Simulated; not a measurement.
How long does CCSD(T) take for GaSi2NH6?

GaSi2NH6 has 10 atoms, and is taken here as neutral and with spin multiplicity 1. A run at the CCSD(T)/def2-SVP level (112 basis functions) took 17 s, on 2 threads of an Arm Neoverse N1. Every run below took under a minute.

Neighbour distances: Ga–N 1.96 Å, Si–N 1.76 Å, Si–H 1.50 to 1.51 Å. Single points, run with an electronic-structure code. Each one ran with 2 threads of an Arm Neoverse N1.

Method   Basis                       Energy (hartree)  Correlation energy (hartree)  HOMO–LUMO gap (eV)  Dipole (D)  Wall time  Notes
PBE0     def2-TZVPD (231 functions)  −2561.72698       –                             5.51                1.14        21 s       also forces
MP2      def2-TZVPP (247 functions)  −2559.83672       −0.66813                      –                   –           13 s       20 frozen orbitals
CCSD(T)  def2-SVP (112 functions)    −2559.27196       −0.62762                      –                   –           17 s       20 frozen orbitals

No ratio to PBE0/def2-TZVPD is drawn for MP2/def2-TZVPP or CCSD(T)/def2-SVP, since the runs differ in settings.

Another geometry was used too. Neighbour distances: Ga–N 1.98 Å, Si–N 1.73 Å, Si–H 1.47 to 1.49 Å. Single point, run with an electronic-structure code. Settings: def2-SVP (112 functions); no search from other starts. r²SCAN-D4 took 4.2 s on 2 threads of an Arm Neoverse N1. Result: energy −2561.68102 hartree.

The CCSD(T)/def2-SVP run was launched with:
    dft run input.yaml --threads 2 --pin off --max-ram 4350MiB --events-out events.jsonl --progress --plain --runs-dir runs

Times are wall-clock times, each measured once on a host shared with other jobs, which makes it rough. The program was a development build of December 2026, and later builds may differ in speed. Unless noted, its times include a search for a lower state from other starts. The results hold for the settings shown, and need not be converged.
